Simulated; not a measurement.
# Timings for GaAlH2Cl2: HF and r²SCAN

GaAlH2Cl2 (SMILES [Cl][AlH][GaH][Cl]) has 6 atoms, and is taken here as neutral and with spin multiplicity 1. A run at the r²SCAN-D4/def2-SVP level (96 basis functions) needed 5.4 s, on 1 thread of an Arm Neoverse N1. Every run below took under ten seconds.

Neighbour distances include: Ga–Cl 2.11 Å, Ga–Al 2.50 Å, Al–Cl 2.02 Å, Ga–H 1.76 Å. Single points, run with an electronic-structure code. Each run used 1 thread of an Arm Neoverse N1.
- r²SCAN-D4 (def2-SVP, 96 functions; no search from other starts): 5.4 s; energy −3088.26312 hartree, HOMO–LUMO gap 2.52 eV
- HF (STO-3G, 47 functions): 1.6 s; energy −3050.31653 hartree

No ratio is drawn from the two times, since the runs differ in settings.

The r²SCAN-D4/def2-SVP run was launched with `dft run input.yaml --threads 1 --pin off --max-ram 2610MiB --events-out events.jsonl --progress --plain --runs-dir runs`.

Each time is the wall time of a single run on a host shared with other jobs, which makes it rough. The program was a development build of December 2026, and later builds may differ in speed. Unless noted, its times include a search for a lower state from other starts. The results hold for the settings shown, and need not be converged.
